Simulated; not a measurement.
# What PBE0 and CCSD(T) cost for CuSiOF

CuSiOF (SMILES F[Si+]1[O][Cu-]1) has 4 atoms, and is taken here as neutral and with spin multiplicity 1. A run at the CCSD(T)/def2-TZVP level (144 basis functions) needed 60 s, on 1 thread of an Intel Xeon Platinum 8488C (Sapphire Rapids).

Neighbour distances: Cu–Si 2.80 Å, Cu–O 1.83 Å, Si–F 1.70 Å, Si–O 1.62 Å. Single points, computed with an electronic-structure code. Each run used 1 thread of an Intel Xeon Platinum 8488C (Sapphire Rapids).
- PBE0 (def2-TZVPD, 171 functions; also forces): 7.5 s; energy −2104.71254 hartree, HOMO–LUMO gap 4.21 eV, dipole 3.98 D
- CCSD(T) (def2-TZVP, 144 functions; 12 frozen orbitals): 60 s; energy −2103.55109 hartree, correlation energy −1.20694 hartree

No cost ratio is given, since the runs differ in settings.

The CCSD(T)/def2-TZVP run was launched with `dft run input.yaml --threads 1 --pin off --max-ram 2610MiB --events-out events.jsonl --progress --plain --runs-dir runs`.

Each time is the wall time of a single run on a host shared with other jobs, which makes it rough. The times of the program are those of a development build of December 2026. Unless noted, its times include a search for a lower state from other starts. The results hold for the settings shown, and need not be converged.
